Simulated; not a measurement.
The cost of calculations on CdNH3O

CdNH3O (SMILES [NH2][Cd][OH]) has 6 atoms, and is taken here as neutral and with spin multiplicity 1. A run at the CCSD(T)/def2-QZVPP level (292 basis functions) took 6.5 s, on one NVIDIA H100 GPU and 2 threads of an AMD EPYC 7R13 (Zen 3).

Neighbour distances: Cd–O 1.96 Å, Cd–N 2.00 Å, O–H 0.96 Å, N–H 1.01 Å. Single points, computed with an electronic-structure code. Settings: core potential.

Method      Basis                       Energy (hartree)  Correlation energy (hartree)  HOMO–LUMO gap (eV)  Dipole (D)  Wall time  Hardware                                            Notes
BLYP-D4     def2-TZVPP (160 functions)  −299.54890        –                             3.81                –           1.1 s      2 threads, AMD EPYC 7R13 (Zen 3)
revPBE-D4   def2-TZVPP (160 functions)  −299.62925        –                             3.93                –           1.1 s      2 threads, AMD EPYC 7R13 (Zen 3)
B97M-V      def2-TZVPP (160 functions)  −299.56644        –                             4.27                –           4.3 s      2 threads, AMD EPYC 7R13 (Zen 3)
r²SCAN-D4   def2-TZVPP (160 functions)  −299.59902        –                             4.47                2.63        2.5 s      2 threads, AMD EPYC 7R13 (Zen 3)                    also forces
HSE06-D4    def2-TZVPP (160 functions)  −299.44897        –                             5.31                –           1.6 s      2 threads, AMD EPYC 7R13 (Zen 3)
PBE0-D4     def2-TZVPP (160 functions)  −299.45630        –                             6.08                –           1.4 s      2 threads, AMD EPYC 7R13 (Zen 3)
r²SCANh-D4  def2-TZVPP (160 functions)  −299.57360        –                             5.26                –           2.4 s      2 threads, AMD EPYC 7R13 (Zen 3)
PBE-QIDH    def2-TZVPP (160 functions)  −299.39141        –                             –                   –           2.7 s      2 threads, AMD EPYC 7R13 (Zen 3)                    2 frozen orbitals
RPA@PBE     def2-TZVPP (160 functions)  −299.59875        −1.67807                      –                   –           3.5 s      2 threads, AMD EPYC 7R13 (Zen 3)                    2 frozen orbitals
CCSD(T)     def2-TZVPP (160 functions)  −299.17317        −1.20344                      –                   –           5.0 s      1 × NVIDIA H100 + 2 threads, AMD EPYC 7R13 (Zen 3)  2 frozen orbitals
CCSD(T)     def2-QZVPP (292 functions)  −299.30407        −1.32299                      –                   –           6.5 s      1 × NVIDIA H100 + 2 threads, AMD EPYC 7R13 (Zen 3)  2 frozen orbitals

On like hardware and at like settings, B97M-V/def2-TZVPP took about 4.1 times as long as BLYP-D4/def2-TZVPP, PBE0-D4/def2-TZVPP about 1.3 times and PBE-QIDH/def2-TZVPP about 2.5 times. No ratio to BLYP-D4/def2-TZVPP is drawn for some of the others, because of different hardware or settings or possibly different loads on the hosts.

The CCSD(T)/def2-QZVPP run was launched with:
    dft run in.yaml --threads 2 --pin off --events-out ev --progress --plain --max-ram 22528MiB --backend cuda --devices 0, --max-vram 18GiB

Each time is the wall time of a single run on a shared host, where other jobs can slow it. Other jobs may have used the GPU too. The times of the program are those of a development build of December 2026. Unless noted, its times include a search for a lower state from other starts. Results belong to these settings; their convergence is not shown here.
